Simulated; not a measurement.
CH3CaP at 2 levels of theory: results, times and hardware

CH3CaP has 6 atoms, and is taken here as neutral and with spin multiplicity 1. A run at the r²SCAN-D4/def2-SVP level (71 basis functions) needed 2.1 s, on 1 thread of an Arm Neoverse V1. Every run below took under ten seconds.

Neighbour distances include: Ca–P 2.63 Å, Ca–C 3.07 Å, C–P 1.66 Å, Ca–H 1.81 Å. Single points, run with an electronic-structure code. Each run used 1 thread of an Arm Neoverse V1.

Method     Basis                    Energy (hartree)  Wall time  Notes
r²SCAN-D4  def2-SVP (71 functions)  −1058.46706       2.1 s      no search from other starts
HF         STO-3G (30 functions)    −1045.87866       0.16 s

No ratio is drawn from the two times, since the runs differ in settings.

The r²SCAN-D4/def2-SVP run was launched with:
    dft run input.yaml --threads 1 --pin off --max-ram 2610MiB --events-out events.jsonl --progress --plain --runs-dir runs

Each time is the wall time of a single run on a host shared with other jobs, which makes it rough. The times of the program are those of a development build of December 2026. Unless noted, its times include a search for a lower state from other starts. The results hold for the settings shown, and need not be converged.
